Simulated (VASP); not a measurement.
# How long does r²SCAN take for Mg4NCl7?

The system is a slab of composition Mg4NCl7. A run at the r²SCAN level (12 atoms, 2×2×1 k mesh) took 21 min in VASP, with 1 MPI rank on an AMD EPYC (Zen 5).

Cell: 12 atoms, edges of 7.234, 7.234 and 18.000 Å, angles of 90°, 90° and 120°. Single points with forces and stress, computed with VASP 6.6.1. Settings: a 2×2×1 k mesh; no spin polarisation. Each run used 1 MPI rank on an AMD EPYC (Zen 5).
- revPBE (plane waves to 520 eV with PAW (Cl, Mg, N); also fields on a grid): 5.0 min; no gap, largest force 1.499 eV/Å
- r²SCAN (plane waves to 580 eV with PAW (Cl, Mg, N)): 21 min; no gap, largest force 1.847 eV/Å

No cost ratio is given, since the runs differ in settings. The forces show that the atoms are well away from equilibrium. The time of r²SCAN includes a first step with PBE, which took 5.1 min.

Each step of the r²SCAN run was launched with `mpirun -np 1 vasp_std > vasp.out`.

Times are wall-clock times, each measured once on a shared host, where other jobs can slow it. The 2×2×1 mesh is coarse, and a denser one would cost more. The results hold for the settings shown, and need not be converged.
